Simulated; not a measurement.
# Timings for BaCu2S2: PBE, HSE06 and more

The system is a crystal of composition BaCu2S2. A run at the HSE06 level (5 atoms, 6×6×6 k mesh) needed 4.9 min, on 4 threads of an Arm Neoverse V1. Every run below took under ten minutes.

Cell: 5 atoms, space group I4/mmm, edges of 6.893 Å, angles of 147.2°, 147.2° and 47°, 19.11 Å³ per atom. Single points with forces, stress and bands on a path, run with an electronic-structure code. Settings: no spin polarisation. Each run used 4 threads of an Arm Neoverse V1.
- PBE (plane waves to 420 eV with PAW; 10×10×10 mesh): 9.6 s; gap 0.52 eV, pressure 1.1 GPa, largest force 0.189 eV/Å
- r²SCAN (plane waves to 500 eV with PAW; 10×10×10 mesh; also fields on a grid): 19 s; gap 0.74 eV, pressure 0.0 GPa, largest force 0.001 eV/Å
- HSE06 (plane waves to 420 eV with PAW; 6×6×6 mesh): 4.9 min; gap 1.44 eV, pressure 1.2 GPa, largest force 0.274 eV/Å
- PBE0 (plane waves to 420 eV with PAW; 6×6×6 mesh): 4.8 min; gap 2.11 eV, pressure 1.1 GPa, largest force 0.274 eV/Å

No ratio to PBE is drawn for r²SCAN, HSE06 or PBE0, since the runs differ in settings.

Starting cell: 5 atoms, space group I4/mmm, edges of 6.898 Å, angles of 147°, 147° and 47.3°, 19.36 Å³ per atom. Relaxations of cell and atoms, computed with an electronic-structure code. Settings: an 8×8×8 k mesh; no spin polarisation. Each one ran with 4 threads of an Arm Neoverse V1.
- PBEsol (plane waves to 420 eV with PAW): 21 s; relaxed volume 18.26 Å³/atom, gap 0.36 eV
- r²SCAN (plane waves to 500 eV with PAW): 41 s; relaxed volume 19.11 Å³/atom, gap 0.74 eV

No ratio is drawn from the two times, since the runs differ in settings.

The HSE06 run was launched with `dft run input.yaml --threads 4 --pin off --max-ram 5529MiB --backend cpu --events-out ev --progress --plain --runs-dir out`.

Times are wall-clock times, each measured once on a shared host, where other jobs can slow it. The program was a development build of December 2026, and later builds may differ in speed. Gaps are read on the k mesh, which can miss the band edges. The results hold for the settings shown, and need not be converged.
